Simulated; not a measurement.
# Timings for InNH2Cl: PBE, CCSD(T) and more

InNH2Cl has 5 atoms, and is taken here with a charge of −1 and with spin multiplicity 1. A run at the CCSD(T)/def2-TZVP level (130 basis functions) needed 32 s, on 1 thread of an Intel Xeon Platinum 8175M (Skylake). Every run below took under a minute.

Neighbour distances: In–Cl 2.59 Å, In–N 2.14 Å, N–H 1.02 Å. Single points, run with an electronic-structure code. Settings: def2-TZVP (130 functions); core potential. Each run used 1 thread of an Intel Xeon Platinum 8175M (Skylake).

| Method | Energy (hartree) | Correlation energy (hartree) | Wall time | Notes |
| --- | --- | --- | --- | --- |
| PBE | −706.20233 | – | 2.8 s |  |
| SVWN5 | −704.21017 | – | 1.9 s |  |
| r²SCAN | −706.46477 | – | 8.4 s |  |
| HF | −704.46376 | – | 2.1 s |  |
| B3LYP | −706.54442 | – | 4.5 s |  |
| CAM-B3LYP | −706.42477 | – | 4.2 s |  |
| ωB97M-V | −706.35601 | – | 17 s |  |
| B2PLYP | −706.06630 | – | 8.7 s | 10 frozen orbitals |
| MP2 | −705.15584 | −0.69207 | 5.1 s | 10 frozen orbitals |
| RPA@PBE | −705.46773 | −1.04774 | 7.5 s | 10 frozen orbitals |
| CCSD(T) | −705.19849 | −0.73472 | 32 s | 10 frozen orbitals |

With matching settings and hardware, B2PLYP took about 3.1 times as long as PBE, MP2 about 1.8 times and RPA@PBE about 2.7 times. No ratio to PBE is drawn for CCSD(T), since the runs differ in settings. MP2 gives 94 % of the correlation energy of CCSD(T).

The CCSD(T) run was launched with `dft run job.yaml --threads 1 --pin off --max-ram 3480MiB --events-out events.jsonl --progress --plain --runs-dir runs`.

Times are wall-clock times, each measured once on a host shared with other jobs, which makes it rough. The program was a development build of December 2026, and later builds may differ in speed. Unless noted, its times include a search for a lower state from other starts. The results hold for the settings shown, and need not be converged.
